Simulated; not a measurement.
# C2HSi2 at 3 levels of theory: results, times and hardware

C2HSi2 (SMILES C1=C2[Si]=[Si]12) has 5 atoms, and is taken here as neutral and with spin multiplicity 2. A run at the CCSD(T)/def2-SVP level (69 basis functions) needed 5.1 s, on 1 thread of an Intel Xeon 6975P-C (Granite Rapids).

Neighbour distances: Si–Si 2.49 Å, Si–C 1.81 to 1.97 Å, C–C 1.34 Å, C–H 1.10 Å. Single points, computed with an electronic-structure code. Settings: unrestricted. Each run used 1 thread of an Intel Xeon 6975P-C (Granite Rapids).

| Method | Basis | Energy (hartree) | Correlation energy (hartree) | Dipole (D) | Wall time | Notes |
| --- | --- | --- | --- | --- | --- | --- |
| PBE0 | def2-TZVPD (169 functions) | −655.37718 | – | 1.67 | 7.5 s | also forces |
| MP2 | def2-TZVPP (160 functions) | −654.58347 | −0.48846 | – | 13 s | 12 frozen orbitals |
| CCSD(T) | def2-SVP (69 functions) | −654.26436 | −0.45894 | – | 5.1 s | 12 frozen orbitals |

No ratio to PBE0/def2-TZVPD is drawn for MP2/def2-TZVPP or CCSD(T)/def2-SVP, since the runs differ in settings.

The CCSD(T)/def2-SVP run was launched with `dft run input.yaml --threads 1 --pin off --max-ram 2610MiB --events-out events.jsonl --progress --plain --runs-dir runs`.

Each time is the wall time of a single run on a shared host, where other jobs can slow it. The program was a development build of December 2026, and later builds may differ in speed. Unless noted, its times include a search for a lower state from other starts. Results belong to these settings; their convergence is not shown here.
